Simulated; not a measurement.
# C2H6O2Si at 12 levels of theory: results, times and hardware

C2H6O2Si has 11 atoms, and is taken here as neutral and with spin multiplicity 1. A run at the CCSD(T)/def2-TZVP level (197 basis functions) needed 48 s, on 4 threads of an Arm Neoverse V2, building on an earlier run. Every run below took under a minute.

Neighbour distances include: Si–O 1.72 Å, C–O 1.21 to 1.35 Å, C–C 1.50 Å, Si–H 1.49 Å. Single points, run with an electronic-structure code. Settings: no search from other starts. Each run used 4 threads of an Arm Neoverse V2.

| Method | Basis | Energy (hartree) | Correlation energy (hartree) | HOMO–LUMO gap (eV) | Wall time | Notes |
| --- | --- | --- | --- | --- | --- | --- |
| LDA | def2-TZVP (197 functions) | −516.93719 | – | 5.29 | 0.85 s | started from an earlier run |
| PBE-D4 | def2-TZVP (197 functions) | −519.50807 | – | 5.34 | 1.4 s | started from an earlier run |
| B97M-V | def2-TZVP (197 functions) | −519.79779 | – | 6.20 | 5.5 s | started from an earlier run |
| r²SCAN-D4 | def2-TZVP (197 functions) | −519.77204 | – | 5.95 | 2.7 s | started from an earlier run |
| HF | 6-31G (61 functions) | −517.75767 | – | 15.90 | 0.25 s |  |
| BHLYP-D4 | def2-TZVP (197 functions) | −519.80341 | – | 10.82 | 1.8 s | started from an earlier run |
| CAM-B3LYP-D4 | def2-TZVP (197 functions) | −519.84084 | – | 10.80 | 2.0 s | started from an earlier run |
| ωB97M-V | def2-TZVP (197 functions) | −519.81114 | – | 12.45 | 5.5 s | started from an earlier run |
| B2PLYP | def2-TZVP (197 functions) | −519.62456 | – | – | 3.1 s | 9 frozen orbitals; started from an earlier run |
| RPA@PBE | def2-TZVP (197 functions) | −519.44465 | −1.46017 | – | 3.1 s | 9 frozen orbitals; started from an earlier run |
| CCSD(T) | def2-TZVP (197 functions) | −519.02702 | −0.97440 | – | 48 s | 9 frozen orbitals; started from an earlier run |

No ratio to PBE-D4/def2-TZVP is drawn for the higher levels, because of a start from an earlier run.

Neighbour distances at the start include: Si–O 1.66 Å, C–O 1.20 to 1.33 Å, C–C 1.50 Å, Si–H 1.46 Å. Geometry optimisations, run with an electronic-structure code. Settings: def2-SVP (104 functions); no search from other starts.

| Method | Energy (hartree) | HOMO–LUMO gap (eV) | Dipole (D) | Wall time | Hardware |
| --- | --- | --- | --- | --- | --- |
| r²SCAN-D4 | −519.39752 | 5.97 | 1.66 | 12 s | 4 threads, Arm Neoverse V2 |
| PBE0-D4 | −519.17412 | 8.25 | 1.62 | 26 s | 2 threads, Intel Xeon Platinum 8259CL (Cascade Lake) |

No cost ratio is given, since the runs differ in hardware.

The CCSD(T)/def2-TZVP run was launched with `dft run in.yaml --threads 4 --pin off --events-out ev --progress --plain --max-ram 3916MiB`.

Each time is the wall time of a single run on a host shared with other jobs, which makes it rough. The program was a development build of December 2026, and later builds may differ in speed. The results hold for the settings shown, and need not be converged.
